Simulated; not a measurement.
# C3H7BN2Si at 2 levels of theory: results, times and hardware

C3H7BN2Si (SMILES Bc1nc[nH]c1[SiH3]) has 14 atoms, and is taken here as neutral and with spin multiplicity 1. A run at the r²SCAN-D4/def2-SVP level (137 basis functions) took 9.4 s, on 2 threads of an Intel Xeon at 2.5 GHz (Skylake/Cascade Lake). Every run below took under ten seconds.

Neighbour distances include: Si–C 1.87 Å, C–N 1.29 to 1.38 Å, C–C 1.40 Å, B–C 1.53 Å. Single points, computed with an electronic-structure code. Each run used 2 threads of an Intel Xeon at 2.5 GHz (Skylake/Cascade Lake).

| Method | Basis | Energy (hartree) | HOMO–LUMO gap (eV) | Wall time | Notes |
| --- | --- | --- | --- | --- | --- |
| r²SCAN-D4 | def2-SVP (137 functions) | −541.90350 | 4.09 | 9.4 s | no search from other starts |
| HF | STO-3G (46 functions) | −533.73245 | – | 2.4 s |  |

No cost ratio is given, since the runs differ in settings. A busy host probably lengthened the run of HF/STO-3G.

The r²SCAN-D4/def2-SVP run was launched with `dft run input.yaml --threads 2 --pin off --max-ram 5220MiB --events-out events.jsonl --progress --plain --runs-dir runs`.

Each time is the wall time of a single run on a host shared with other jobs, which makes it rough. The times of the program are those of a development build of December 2026. Unless noted, its times include a search for a lower state from other starts. Results belong to these settings; their convergence is not shown here.
